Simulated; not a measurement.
# The cost of calculations on Sr5Ca22Ti27O81

The system is a periodic cell of composition Sr5Ca22Ti27O81. A run at the HSE06 level (135 atoms, 1×1×1 k mesh) took 61 s, on one NVIDIA GB200 GPU and 8 threads of an Arm Neoverse V2.

Cell: 135 atoms, space group P1, edges of 11.509 Å, angles of 90°, 11.29 Å³ per atom. Single point with forces, populations and analysis of states, computed with an electronic-structure code. Settings: plane waves to 420 eV with PAW; a 1×1×1 k mesh; no spin polarisation. HSE06 took 61 s on one NVIDIA GB200 GPU and 8 threads of an Arm Neoverse V2. Result: gap 3.76 eV, largest force 0.353 eV/Å.

Starting cell: 135 atoms, space group P1, edges of 11.552 Å, angles of 90°, 11.42 Å³ per atom. Relaxation of the atoms and part of the cell, computed with an electronic-structure code. Further output: populations. Settings: plane waves to 420 eV with PAW; a 1×1×1 shifted k mesh; no spin polarisation. PBEsol took 33 s on one NVIDIA GB200 GPU and 8 threads of an Arm Neoverse V2. Result: relaxed volume 11.29 Å³/atom, gap 2.91 eV.

The HSE06 run was launched with `dft run in.yaml --threads 8 --pin off --max-ram 118750MiB --runs-dir r --events-out ev --progress --plain --backend cuda --devices 0, --max-vram 170GiB`.

Times are wall-clock times, each measured once on a host shared with other jobs, which makes it rough. Other jobs may have used the GPU too. The times of the program are those of a development build of December 2026. Gaps are read on the k mesh, which can miss the band edges. Results belong to these settings; their convergence is not shown here.
